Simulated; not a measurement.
# How long does HSE06 take for TaB31N32?

The system is a supercell of composition TaB31N32 with a charge of +2 per cell. A run at the HSE06 level (64 atoms, 1×1×1 shifted k mesh) finished in 46 s, on 7 threads of an Arm Neoverse V2. Every run below took under a minute.

Cell: 64 atoms, edges of 7.212 Å, angles of 90°, 5.86 Å³ per atom. Single points with forces, populations and analysis of states, computed with an electronic-structure code. Settings: a 1×1×1 shifted k mesh; no spin polarisation; symmetry off. Each run used 7 threads of an Arm Neoverse V2.

| Method | Basis | Gap (eV) | Largest force (eV/Å) | Wall time |
| --- | --- | --- | --- | --- |
| r²SCAN | PAW, 500 eV | 3.73 | 0.333 | 11 s |
| HSE06 | PAW, 420 eV | 4.74 | 0.343 | 46 s |

No ratio is drawn from the two times, since the runs differ in settings.

The HSE06 run was launched with `dft run in.yaml --threads 7 --pin off --max-ram 13300MiB --runs-dir r --events-out ev --progress --plain`.

Times are wall-clock times, each measured once on a shared host, where other jobs can slow it. The program was a development build of December 2026, and later builds may differ in speed. Gaps lie between the cell's highest filled and lowest empty level on the k mesh. The 1×1×1 mesh is coarse, and a denser one would cost more. Results belong to these settings; their convergence is not shown here.
